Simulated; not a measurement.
# The cost of calculations on SbO2

The system is a crystal of composition SbO2. A run at the HSE06 level (12 atoms, 4×4×4 k mesh) needed 2.1 min, on one NVIDIA H100 GPU and 2 threads of an AMD EPYC 7R13 (Zen 3). Every run below took under five minutes.

Cell: 12 atoms, space group C2/c, edges of 6.532, 6.532 and 5.405 Å, angles of 103.2°, 103.2° and 43.7°, 12.88 Å³ per atom. Single points with forces, stress and bands on a path, computed with an electronic-structure code. Settings: no spin polarisation. Hardware for each run: one NVIDIA H100 GPU and 2 threads of an AMD EPYC 7R13 (Zen 3).
- PBE (plane waves to 420 eV with PAW; 6×6×6 mesh; also fields on a grid): 20 s; gap 2.39 eV, pressure 7.2 GPa, largest force 0.659 eV/Å
- r²SCAN (plane waves to 500 eV with PAW; 6×6×6 mesh): 25 s; gap 2.84 eV, pressure 0.0 GPa, largest force 0.003 eV/Å
- HSE06 (plane waves to 420 eV with PAW; 4×4×4 mesh): 2.1 min; gap 3.53 eV, pressure −1.5 GPa, largest force 0.272 eV/Å
- PBE0 (plane waves to 420 eV with PAW; 4×4×4 mesh): 2.2 min; gap 4.25 eV, pressure −1.6 GPa, largest force 0.268 eV/Å

No ratio to PBE is drawn for r²SCAN, HSE06 or PBE0, since the runs differ in settings.

Starting cell: 12 atoms, space group C2/c, edges of 6.593, 6.593 and 5.527 Å, angles of 102.4°, 102.4° and 43.9°, 13.50 Å³ per atom. Relaxation of cell and atoms, run with an electronic-structure code. Settings: plane waves to 500 eV with PAW; a 6×6×4 k mesh; no spin polarisation. r²SCAN took 81 s on one NVIDIA H100 GPU and 2 threads of an AMD EPYC 7R13 (Zen 3). Result: relaxed volume 12.88 Å³/atom, gap 2.84 eV.

Times are wall-clock times, each measured once on a host shared with other jobs, which makes it rough. Other jobs may have used the GPU too. The times of the program are those of a development build of December 2026. Gaps are read on the k mesh, which can miss the band edges. Results belong to these settings; their convergence is not shown here.
